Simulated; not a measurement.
# How long does CCSD(T) take for C4H8BrCl?

C4H8BrCl (SMILES CC(Br)CCCl) has 14 atoms, and is taken here as neutral and with spin multiplicity 1. A run at the CCSD(T)/def2-SVP level (146 basis functions) needed 29 s, on 4 threads of an Arm Neoverse V2. Every run below took under a minute.

Neighbour distances: C–Br 1.96 Å, C–Cl 1.79 Å, C–C 1.51 to 1.52 Å, C–H 1.10 Å. Single points, computed with an electronic-structure code. Hardware for each run: 4 threads of an Arm Neoverse V2.

| Method | Basis | Energy (hartree) | Correlation energy (hartree) | Wall time | Notes |
| --- | --- | --- | --- | --- | --- |
| MP2 | def2-TZVPP (326 functions) | −3189.29065 | −1.16742 | 8.4 s | 18 frozen orbitals |
| CCSD(T) | def2-SVP (146 functions) | −3188.50835 | −1.03060 | 29 s | 18 frozen orbitals |

No cost ratio is given, since the runs differ in settings.

Another geometry was used too. Neighbour distances: C–Br 1.98 Å, C–Cl 1.79 Å, C–C 1.52 Å, C–H 1.09 Å. Single point, run with an electronic-structure code. Settings: def2-SVP (146 functions); no search from other starts. r²SCAN-D4 took 1.7 s on 4 threads of an Arm Neoverse V2. Result: energy −3190.90229 hartree.

The CCSD(T)/def2-SVP run was launched with `dft run input.yaml --threads 4 --pin off --max-ram 7830MiB --events-out events.jsonl --progress --plain --runs-dir runs`.

Times are wall-clock times, each measured once on a shared host, where other jobs can slow it. The program was a development build of December 2026, and later builds may differ in speed. Unless noted, its times include a search for a lower state from other starts. Results belong to these settings; their convergence is not shown here.
